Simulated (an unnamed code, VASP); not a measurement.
# What PBE and HSE06 cost for B4As3N

The system is a crystal of composition B4As3N. A run at the HSE06 level (8 atoms, 4×4×4 k mesh) finished in 2.2 min in the unnamed code, on 4 threads of an Intel Xeon Platinum 8259CL (Cascade Lake).

Cell: 8 atoms, space group Amm2, edges of 3.227, 5.553 and 5.553 Å, angles of 70.4°, 90° and 90°, 11.72 Å³ per atom. Single points with forces, stress and bands on a path, computed with the unnamed code. Settings: no spin polarisation. Each run used 4 threads of an Intel Xeon Platinum 8259CL (Cascade Lake).

| Method | Basis | k mesh | Gap (eV) | Pressure (GPa) | Largest force (eV/Å) | Wall time | Notes |
| --- | --- | --- | --- | --- | --- | --- | --- |
| PBE | PAW, 420 eV | 8×6×6 | none | 2.3 | 0.162 | 9.6 s | also fields on a grid |
| r²SCAN | PAW, 500 eV | 8×6×6 | 0.13 | 0.0 | 0.028 | 14 s | also fields on a grid |
| HSE06 | PAW, 420 eV | 4×4×4 | 0.39 | −1.6 | 0.199 | 2.2 min |  |

No ratio to PBE is drawn for r²SCAN or HSE06, since the runs differ in settings.

Starting cell: 8 atoms, space group Amm2, edges of 3.243, 5.578 and 5.578 Å, angles of 70.4°, 90° and 90°, 11.88 Å³ per atom. Relaxation of cell and atoms, computed with VASP 6.6.1. Settings: plane waves to 660 eV with PAW (As, B, N); an 8×4×4 k mesh; no spin polarisation. r²SCAN result: relaxed volume 11.75 Å³/atom, gap 0.12 eV.

r²SCAN includes a first relaxation with PBE.

The HSE06 run was launched with `dft run input.yaml --threads 4 --pin off --max-ram 6451MiB --backend cpu --events-out ev --progress --plain --runs-dir out`.

Each time is the wall time of a single run on a shared host, where other jobs can slow it. The unnamed code was a development build of December 2026, and later builds may differ in speed. Gaps are read on the k mesh, which can miss the band edges. Results belong to these settings; their convergence is not shown here.
